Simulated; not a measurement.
# What BLYP and PBE0 cost for C2H7GaN

C2H7GaN (SMILES [CH2][Ga]([CH3])[NH2]) has 11 atoms, and is taken here as neutral and with spin multiplicity 2. A run at the PBE0/def2-SVP level (109 basis functions) took 21 s, on 1 thread of an Intel Xeon Platinum 8375C (Ice Lake).

Neighbour distances: Ga–N 1.82 Å, Ga–C 1.93 to 1.96 Å, N–H 1.01 Å, C–H 1.09 Å. Single points with forces, computed with an electronic-structure code. Settings: unrestricted. Each one ran with 1 thread of an Intel Xeon Platinum 8375C (Ice Lake).

| Method | Basis | Energy (hartree) | Dipole (D) | Wall time |
| --- | --- | --- | --- | --- |
| BLYP | cc-pVDZ (104 functions) | −2059.94720 | 0.84 | 23 s |
| HF | def2-SVP (109 functions) | −2057.14325 | 0.29 | 11 s |
| B3LYP | 6-31G* (94 functions) | −2059.76489 | 0.54 | 23 s |
| PBE0 | def2-SVP (109 functions) | −2059.23042 | 0.58 | 21 s |

No ratio to BLYP/cc-pVDZ is drawn for B3LYP/6-31G* or PBE0/def2-SVP, since the runs differ in settings.

The PBE0/def2-SVP run was launched with `dft run in.yaml --threads 1 --pin off --max-ram 2610MiB --events-out events.jsonl --progress --plain --runs-dir runs`.

Each time is the wall time of a single run on a shared host, where other jobs can slow it. The times of the program are those of a development build of December 2026. Unless noted, its times include a search for a lower state from other starts. The results hold for the settings shown, and need not be converged.
